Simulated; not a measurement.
# What PBE and CCSD(T) cost for Li10

Li10 has 10 atoms, and is taken here as neutral and with spin multiplicity 1. A run at the CCSD(T)/def2-TZVPP level (190 basis functions) finished in 58 s, on 4 threads of an Arm Neoverse V1, building on an earlier run. Every run below took under a minute.

Neighbour distances: Li–Li 2.84 to 3.13 Å. Single points, run with an electronic-structure code. Settings: no search from other starts. Each run used 4 threads of an Arm Neoverse V1.

| Method | Basis | Energy (hartree) | Correlation energy (hartree) | HOMO–LUMO gap (eV) | Dipole (D) | Wall time | Notes |
| --- | --- | --- | --- | --- | --- | --- | --- |
| BLYP | def2-TZVP (140 functions) | −75.11457 | – | 0.37 | – | 1.4 s | started from an earlier run |
| PBE | def2-TZVP (140 functions) | −74.94762 | – | 0.31 | 0.01 | 1.8 s | started from an earlier run; also forces |
| B97M-V | def2-TZVP (140 functions) | −75.41569 | – | 0.37 | – | 7.5 s | started from an earlier run |
| r²SCAN | def2-TZVP (140 functions) | −75.10527 | – | 0.38 | – | 2.9 s | started from an earlier run |
| HF | 6-31G (90 functions) | −74.42189 | – | 3.73 | – | 0.40 s |  |
| PBE0 | def2-TZVP (140 functions) | −74.98501 | – | 1.14 | – | 1.6 s | started from an earlier run |
| r²SCAN0 | def2-TZVP (140 functions) | −75.09956 | – | 1.17 | – | 3.1 s | started from an earlier run |
| r²SCANh | def2-TZVP (140 functions) | −75.10278 | – | 0.69 | – | 3.2 s | started from an earlier run |
| PBE-QIDH | def2-TZVP (140 functions) | −74.99671 | – | – | – | 2.4 s | no frozen orbitals; started from an earlier run |
| MP2 | def2-TZVP (140 functions) | −74.87284 | −0.43558 | – | – | 0.95 s | no frozen orbitals; started from an earlier run |
| RPA@PBE | def2-TZVP (140 functions) | −75.36383 | −0.96112 | – | – | 4.8 s | no frozen orbitals; started from an earlier run |
| CCSD(T) | def2-TZVPP (190 functions) | −75.00839 | −0.56560 | – | – | 58 s | no frozen orbitals; started from an earlier run |

No ratio to PBE/def2-TZVP is drawn for the higher levels, since the runs differ in settings.

The CCSD(T)/def2-TZVPP run was launched with `dft run in.yaml --threads 4 --pin off --events-out ev --progress --plain --max-ram 3916MiB`.

Each time is the wall time of a single run on a host shared with other jobs, which makes it rough. The program was a development build of December 2026, and later builds may differ in speed. Results belong to these settings; their convergence is not shown here.
